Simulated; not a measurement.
The cost of calculations on InBSiH4O2

InBSiH4O2 has 9 atoms, and is taken here as neutral and with spin multiplicity 1. A run at the CCSD(T)/def2-TZVPP level (241 basis functions) needed 3.9 min, on 4 threads of an Arm Neoverse V1. Every run below took under five minutes.

Neighbour distances include: In–Si 2.96 Å, In–O 2.08 Å, In–B 2.35 Å, Si–O 1.63 Å. Single points, computed with an electronic-structure code. Settings: core potential. Each run used 4 threads of an Arm Neoverse V1.

Method      Basis                       Energy (hartree)  Correlation energy (hartree)  HOMO–LUMO gap (eV)  Dipole (D)  Wall time  Notes
BLYP-D4     def2-TZVPP (241 functions)  −657.41168        –                             2.31                –           3.1 s
revPBE-D4   def2-TZVPP (241 functions)  −657.42880        –                             2.34                –           2.5 s
B97M-V      def2-TZVPP (241 functions)  −657.37224        –                             2.51                –           10 s
r²SCAN-D4   def2-TZVPP (241 functions)  −657.43397        –                             2.60                4.43        6.5 s      also forces
HSE06-D4    def2-TZVPP (241 functions)  −657.14498        –                             3.27                –           4.0 s
PBE0-D4     def2-TZVPP (241 functions)  −657.16159        –                             4.02                –           3.7 s
r²SCANh-D4  def2-TZVPP (241 functions)  −657.40673        –                             3.25                –           6.5 s
PBE-QIDH    def2-TZVPP (241 functions)  −656.83878        –                             –                   –           8.0 s      12 frozen orbitals
MP2         def2-QZVPP (443 functions)  −656.26017        −1.21883                      –                   –           25 s       12 frozen orbitals
RPA@PBE     def2-TZVPP (241 functions)  −656.46654        −1.52458                      –                   –           8.5 s      12 frozen orbitals
CCSD(T)     def2-TZVPP (241 functions)  −656.05662        −1.03431                      –                   –           3.9 min    12 frozen orbitals

On like hardware and at like settings, PBE-QIDH/def2-TZVPP took about 2.6 times as long as BLYP-D4/def2-TZVPP, RPA@PBE/def2-TZVPP about 2.7 times and CCSD(T)/def2-TZVPP about 74 times. No ratio to BLYP-D4/def2-TZVPP is drawn for r²SCAN-D4/def2-TZVPP or MP2/def2-QZVPP, since the runs differ in settings.

The CCSD(T)/def2-TZVPP run was launched with:
    dft run in.yaml --threads 4 --pin off --events-out ev --progress --plain --max-ram 10444MiB

Each time is the wall time of a single run on a shared host, where other jobs can slow it. The program was a development build of December 2026, and later builds may differ in speed. Unless noted, its times include a search for a lower state from other starts. The results hold for the settings shown, and need not be converged.
